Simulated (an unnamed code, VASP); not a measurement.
# Sn23O49: results and run times by method

The system is a supercell of composition Sn23O49 with a charge of −1 per cell. A run at the HSE06 level (72 atoms, 1×1×1 shifted k mesh) took 60 s in the unnamed code, on one NVIDIA GB300 GPU and 8 threads of an Arm Neoverse V2.

Cell: 72 atoms, edges of 9.538, 9.538 and 9.636 Å, angles of 90°, 12.18 Å³ per atom. Single point with forces, populations and analysis of states, run with the unnamed code. Settings: plane waves to 420 eV with PAW; a 1×1×1 shifted k mesh; spin-polarised; symmetry off. HSE06 took 60 s on one NVIDIA GB300 GPU and 8 threads of an Arm Neoverse V2. Result: gap 1.52 eV, largest force 1.309 eV/Å, net moment 1.00 μB.

The forces show that the atoms are well away from equilibrium.

The cell is the same as above. Single point with forces, stress, populations and fields on a grid, run with VASP 6.6.1. Settings: plane waves to 520 eV with PAW (O, Sn_d); a 1×1×1 shifted k mesh; spin-polarised; symmetry off. PBEsol result: largest force 0.423 eV/Å, net moment 0.98 μB.

The HSE06 run was launched with `dft run in.yaml --threads 8 --pin off --max-ram 118750MiB --runs-dir r --events-out ev --progress --plain --backend cuda --devices 0,`.

Each time is the wall time of a single run on a shared host, where other jobs can slow it. Other jobs may have used the GPU too. The times of the unnamed code are those of a development build of December 2026. With spin, its times can include a search for a lower state. Gaps lie between the cell's highest filled and lowest empty level on the k mesh. The results hold for the settings shown, and need not be converged.
